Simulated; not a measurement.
# What PBE0 and CCSD(T) cost for C3H4Na

C3H4Na has 8 atoms, and is taken here with a charge of −1 and with spin multiplicity 1. A run at the CCSD(T)/def2-SVPD level (110 basis functions) took 11 s, on 2 threads of an Arm Neoverse V1. Every run below took under a minute.

Neighbour distances: Na–C 2.45 to 2.65 Å, C–C 1.29 to 1.35 Å, Na–H 2.03 Å, C–H 1.09 to 1.10 Å. Single points, run with an electronic-structure code. Each one ran with 2 threads of an Arm Neoverse V1.
- PBE0 (def2-TZVPD, 182 functions; also forces): 4.2 s; energy −278.73660 hartree, HOMO–LUMO gap 3.57 eV
- MP2 (def2-TZVPPD, 214 functions; 4 frozen orbitals): 3.9 s; energy −278.41540 hartree, correlation energy −0.68668 hartree
- CCSD(T) (def2-SVPD, 110 functions; 4 frozen orbitals): 11 s; energy −278.04978 hartree, correlation energy −0.50666 hartree

No ratio to PBE0/def2-TZVPD is drawn for MP2/def2-TZVPPD or CCSD(T)/def2-SVPD, since the runs differ in settings.

The CCSD(T)/def2-SVPD run was launched with `dft run input.yaml --threads 2 --pin off --max-ram 4350MiB --events-out events.jsonl --progress --plain --runs-dir runs`.

Each time is the wall time of a single run on a shared host, where other jobs can slow it. The times of the program are those of a development build of December 2026. Unless noted, its times include a search for a lower state from other starts. Results belong to these settings; their convergence is not shown here.
